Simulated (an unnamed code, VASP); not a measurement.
# What PBE and HSE06 cost for In9Sb9

The system is a supercell of composition In9Sb9. A run at the HSE06 level (18 atoms, 6×6×1 k mesh) finished in 7.9 min in the unnamed code, on 4 threads of an Arm Neoverse V2.

Cell: 18 atoms, edges of 4.692, 4.692 and 34.477 Å, angles of 90°, 90° and 120°, 36.51 Å³ per atom. Single points, computed with the unnamed code. Settings: plane waves to 420 eV with PAW (an earlier set); no spin polarisation. Each run used 4 threads of an Arm Neoverse V2.

| Method | k mesh | Gap (eV) | Wall time | Notes |
| --- | --- | --- | --- | --- |
| PBE-D3(BJ) | 9×9×1 | none | 37 s | also forces |
| HSE06 | 6×6×1 | none | 7.9 min | also fields on a grid |

No ratio is drawn from the two times, since the runs differ in settings.

Another structure of this composition: 18 atoms, edges of 4.612, 4.612 and 33.891 Å, angles of 90°, 90° and 120°, 34.68 Å³ per atom. Single point with forces and stress, computed with VASP 6.6.1. Settings: plane waves to 440 eV with PAW (In_d, Sb); a 9×9×1 k mesh; no spin polarisation. r²SCAN+rVV10 result: gap 0.11 eV, pressure 0.1 GPa.

The HSE06 run was launched with `dft run input.yaml --threads 4 --pin off --max-ram 12288MiB --backend cpu --events-out ev --progress --plain --runs-dir out`.

Times are wall-clock times, each measured once on a shared host, where other jobs can slow it. The unnamed code was a development build of December 2026, and later builds may differ in speed. Gaps lie between the cell's highest filled and lowest empty level on the k mesh. Results belong to these settings; their convergence is not shown here.
